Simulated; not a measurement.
# Cu27H: results and run times by method

The system is a slab of composition Cu27H. A run at the r²SCAN+rVV10 level (28 atoms, 4×4×1 k mesh) took 99 s, on 8 threads of an Intel Xeon 6975P-C (Granite Rapids). Every run below took under five minutes.

Cell: 28 atoms, edges of 7.658, 7.658 and 20.668 Å, angles of 90°, 90° and 60°. Single points with forces, computed with an electronic-structure code. Settings: a 4×4×1 k mesh; no spin polarisation. Each run used 8 threads of an Intel Xeon 6975P-C (Granite Rapids).

| Method | Basis | Gap (eV) | Largest force (eV/Å) | Wall time |
| --- | --- | --- | --- | --- |
| RPBE | PAW, 420 eV | none | 0.318 | 30 s |
| revPBE-D3(BJ) | PAW, 420 eV | none | 0.299 | 32 s |
| r²SCAN+rVV10 | PAW, 500 eV | none | 0.432 | 99 s |

No ratio to RPBE is drawn for r²SCAN+rVV10, since the runs differ in settings.

The r²SCAN+rVV10 run was launched with `dft run input.yaml --threads 8 --pin off --max-ram 15360MiB --backend cpu --events-out ev --progress --plain --runs-dir out`.

Times are wall-clock times, each measured once on a shared host, where other jobs can slow it. The times of the program are those of a development build of December 2026. Results belong to these settings; their convergence is not shown here.
